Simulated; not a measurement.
# What PBE and HSE06 cost for Mg2NiH4

The system is a crystal of composition Mg2NiH4. A run at the HSE06 level (7 atoms, 4×4×4 k mesh) needed 34 s, on 4 threads of an Arm Neoverse V2. Every run below took under a minute.

Cell: 7 atoms, space group Imm2, edges of 4.504 Å, angles of 120.1°, 90.5° and 119.4°, 9.27 Å³ per atom. Single points with forces, stress and bands on a path, computed with an electronic-structure code. Settings: no spin polarisation. Each one ran with 4 threads of an Arm Neoverse V2.

| Method | Basis | k mesh | Gap (eV) | Pressure (GPa) | Largest force (eV/Å) | Wall time | Notes |
| --- | --- | --- | --- | --- | --- | --- | --- |
| PBE | PAW, 420 eV | 8×8×8 | 0.35 | 2.6 | 0.277 | 7.6 s | also fields on a grid |
| r²SCAN | PAW, 500 eV | 8×8×8 | 0.59 | 0.0 | 0.003 | 16 s | also fields on a grid |
| HSE06 | PAW, 420 eV | 4×4×4 | 1.14 | 0.1 | 0.102 | 34 s |  |
| PBE0 | PAW, 420 eV | 4×4×4 | 1.82 | 0.2 | 0.111 | 34 s |  |

No ratio to PBE is drawn for r²SCAN, HSE06 or PBE0, since the runs differ in settings.

Starting cell: 7 atoms, space group Imm2, edges of 4.540 Å, angles of 120.1°, 90.4° and 119.4°, 9.49 Å³ per atom. Relaxation of cell and atoms, computed with an electronic-structure code. Settings: plane waves to 500 eV with PAW; an 8×8×8 k mesh; no spin polarisation. r²SCAN took 54 s on 4 threads of an Arm Neoverse V2. Result: relaxed volume 9.27 Å³/atom, gap 0.59 eV.

The HSE06 run was launched with `dft run input.yaml --threads 4 --pin off --max-ram 5529MiB --backend cpu --events-out ev --progress --plain --runs-dir out`.

Times are wall-clock times, each measured once on a shared host, where other jobs can slow it. The times of the program are those of a development build of December 2026. Gaps are read on the k mesh, which can miss the band edges. The results hold for the settings shown, and need not be converged.
